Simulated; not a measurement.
What PBE and CCSD(T) cost for In2SbCl3

In2SbCl3 has 6 atoms, and is taken here with a charge of +1 and with spin multiplicity 2. A run at the CCSD(T)/def2-SVP level (132 basis functions) needed 49 s, on 4 threads of an Intel Xeon Platinum 8559C (Emerald Rapids), building on an earlier run. Every run below took under a minute.

Neighbour distances: In–Sb 2.72 Å, In–In 3.39 Å, In–Cl 2.36 to 2.62 Å. Single points, computed with an electronic-structure code. Settings: unrestricted; no search from other starts; core potential. Each one ran with 4 threads of an Intel Xeon Platinum 8559C (Emerald Rapids).

Method   Basis                      Energy (hartree)  Correlation energy (hartree)  Wall time  Notes
PBE-D4   def2-TZVP (261 functions)  −2000.58023       –                             3.6 s      started from an earlier run
B97M-V   def2-TZVP (261 functions)  −2000.76643       –                             12 s       started from an earlier run
PBE0-D4  def2-TZVP (261 functions)  −2000.69035       –                             15 s
CCSD(T)  def2-SVP (132 functions)   −1996.43180       −0.70374                      49 s       27 frozen orbitals; started from an earlier run

No ratio to PBE-D4/def2-TZVP is drawn for B97M-V/def2-TZVP, PBE0-D4/def2-TZVP or CCSD(T)/def2-SVP, because of different settings or a start from an earlier run.

The CCSD(T)/def2-SVP run was launched with:
    dft run in.yaml --threads 4 --pin off --events-out ev --progress --plain --max-ram 4787MiB

Each time is the wall time of a single run on a shared host, where other jobs can slow it. The times of the program are those of a development build of December 2026. Results belong to these settings; their convergence is not shown here.
